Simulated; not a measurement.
# How long does HSE06 take for SrMg2P2?

The system is a crystal of composition SrMg2P2. A run at the HSE06 level (5 atoms, 6×6×2 k mesh) finished in 18 s, on 4 threads of an Arm Neoverse V1. Every run below took under a minute.

Cell: 5 atoms, space group P-3m1, edges of 4.298, 4.298 and 7.254 Å, angles of 90°, 90° and 120°, 23.21 Å³ per atom. Single points with forces and stress, run with an electronic-structure code. Settings: no spin polarisation.
- PBE (plane waves to 420 eV with PAW; 12×12×4 mesh; also bands on a path): 7.4 s on 2 threads of an Arm Neoverse V1; gap 1.45 eV, pressure 0.6 GPa, largest force 0.094 eV/Å
- r²SCAN (plane waves to 500 eV with PAW; 6×6×4 mesh; also fields on a grid): 4.0 s on 4 threads of an Arm Neoverse V1; gap 1.81 eV, pressure 0.0 GPa, largest force 0.002 eV/Å
- HSE06 (plane waves to 420 eV with PAW; 6×6×2 mesh): 18 s on 4 threads of an Arm Neoverse V1; gap 2.11 eV, pressure −0.2 GPa, largest force 0.016 eV/Å

No ratio to PBE is drawn for r²SCAN or HSE06, since the runs differ in hardware and settings.

The HSE06 run was launched with `dft run input.yaml --threads 4 --pin off --max-ram 4608MiB --backend cpu --events-out ev --progress --plain --runs-dir out`.

Times are wall-clock times, each measured once on a shared host, where other jobs can slow it. The times of the program are those of a development build of December 2026. Gaps are read on the k mesh, which can miss the band edges. Results belong to these settings; their convergence is not shown here.
